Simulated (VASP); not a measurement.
# What PBE and r²SCAN cost for TiSi

The system is a crystal of composition TiSi. A relaxation of cell and atoms at the r²SCAN level (2 atoms, 6×6×6 k mesh) took 95 s in VASP, with 1 MPI rank on an Intel Xeon 6975P-C (Granite Rapids). Every run below took under five minutes.

Starting cell: 2 atoms, space group P4/mmm, edges of 2.847, 2.847 and 3.731 Å, angles of 90°, 15.12 Å³ per atom. Relaxations of cell and atoms, run with VASP 6.6.1. Settings: plane waves to 600 eV with PAW (Si, Ti_sv); a 6×6×6 k mesh; no spin polarisation.
- PBE: 71 s with 1 MPI rank on an Intel Xeon Platinum 8259CL (Cascade Lake); relaxed volume 14.50 Å³/atom, no gap
- r²SCAN: 95 s with 1 MPI rank on an Intel Xeon 6975P-C (Granite Rapids); relaxed volume 14.32 Å³/atom, no gap

No ratio is drawn from the two times, since the runs differ in hardware and settings. The cell relaxes to 14.32 Å³ per atom with r²SCAN, against 14.50 with PBE. The time of r²SCAN includes a first step with PBE, which took 5.0 s.

Each step of the r²SCAN run was launched with `mpirun -np 1 vasp_std > vasp.out`.

Times are wall-clock times, each measured once on a shared host, where other jobs can slow it. The results hold for the settings shown, and need not be converged.
